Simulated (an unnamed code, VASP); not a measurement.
# What r²SCAN cost for Li3Bi2

The system is a crystal of composition Li3Bi2. A relaxation of cell and atoms at the r²SCAN level (5 atoms, 12×12×12 k mesh) took 2.1 min in the unnamed code, on 1 thread of an Intel Xeon 6975P-C (Granite Rapids).

Starting cell: 5 atoms, space group R-3m, edges of 5.727 Å, angles of 55.4°, 23.75 Å³ per atom. Relaxation of cell and atoms, computed with the unnamed code. Settings: plane waves to 500 eV with PAW; a 12×12×12 k mesh; no spin polarisation. r²SCAN took 2.1 min on 1 thread of an Intel Xeon 6975P-C (Granite Rapids). Result: relaxed volume 23.90 Å³/atom, no gap.

Another cell: 5 atoms, space group R-3m, edges of 5.694 Å, angles of 55°, 23.04 Å³ per atom. Single point with forces, stress and fields on a grid, computed with VASP 6.6.1. Settings: plane waves to 520 eV with PAW (Bi_d, Li_sv); a 12×12×12 k mesh; no spin polarisation; PBEsol. Result: no gap.

A busy host probably lengthened the run of PBEsol.

The r²SCAN run was launched with `dft run input.yaml --threads 1 --pin off --max-ram 2560MiB --backend cpu --events-out ev --progress --plain --runs-dir out`.

Each time is the wall time of a single run on a shared host, where other jobs can slow it. The times of the unnamed code are those of a development build of December 2026. The results hold for the settings shown, and need not be converged.
